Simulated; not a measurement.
# The cost of calculations on CH3NOS2

CH3NOS2 (SMILES NC1(O)SS1) has 8 atoms, and is taken here as neutral and with spin multiplicity 1. A run at the CCSD(T)/def2-TZVPP level (219 basis functions) needed 1.9 min, on 2 threads of an Arm Neoverse V2. Every run below took under five minutes.

Neighbour distances include: S–S 2.09 Å, C–S 1.81 Å, C–O 1.37 Å, C–N 1.41 Å. Single points, computed with an electronic-structure code. Hardware for each run: 2 threads of an Arm Neoverse V2.

| Method | Basis | Energy (hartree) | Correlation energy (hartree) | HOMO–LUMO gap (eV) | Dipole (D) | Wall time | Notes |
| --- | --- | --- | --- | --- | --- | --- | --- |
| LDA | def2-TZVPP (219 functions) | −962.29442 | – | 2.12 | – | 1.6 s |  |
| BLYP-D4 | def2-TZVPP (219 functions) | −966.31966 | – | 2.18 | – | 2.6 s |  |
| B97M-V | def2-TZVPP (219 functions) | −966.11271 | – | 2.71 | – | 11 s |  |
| r²SCAN-D4 | def2-TZVPP (219 functions) | −966.20913 | – | 2.54 | 2.77 | 6.5 s | also forces |
| CAM-B3LYP-D4 | def2-TZVPP (219 functions) | −966.30171 | – | 6.78 | – | 4.3 s |  |
| HSE06-D4 | def2-TZVPP (219 functions) | −965.87073 | – | 3.56 | – | 4.0 s |  |
| PBE0-D4 | def2-TZVPP (219 functions) | −965.89360 | – | 4.34 | – | 3.6 s |  |
| B2PLYP | def2-TZVPP (219 functions) | −965.96862 | – | – | – | 7.0 s | 13 frozen orbitals |
| MP2 | def2-QZVPP (401 functions) | −965.11482 | −1.03855 | – | – | 22 s | 13 frozen orbitals |
| RPA@PBE | def2-TZVPP (219 functions) | −965.49568 | −1.51067 | – | – | 7.0 s | 13 frozen orbitals |
| CCSD(T) | def2-TZVPP (219 functions) | −965.08380 | −1.03767 | – | – | 1.9 min | 13 frozen orbitals |

With matching settings and hardware, B2PLYP/def2-TZVPP took about 4.5 times as long as LDA/def2-TZVPP, RPA@PBE/def2-TZVPP about 4.5 times and CCSD(T)/def2-TZVPP about 75 times. No ratio to LDA/def2-TZVPP is drawn for r²SCAN-D4/def2-TZVPP or MP2/def2-QZVPP, since the runs differ in settings.

The CCSD(T)/def2-TZVPP run was launched with `dft run in.yaml --threads 2 --pin off --events-out ev --progress --plain --max-ram 4352MiB`.

Each time is the wall time of a single run on a shared host, where other jobs can slow it. The times of the program are those of a development build of December 2026. Unless noted, its times include a search for a lower state from other starts. The results hold for the settings shown, and need not be converged.
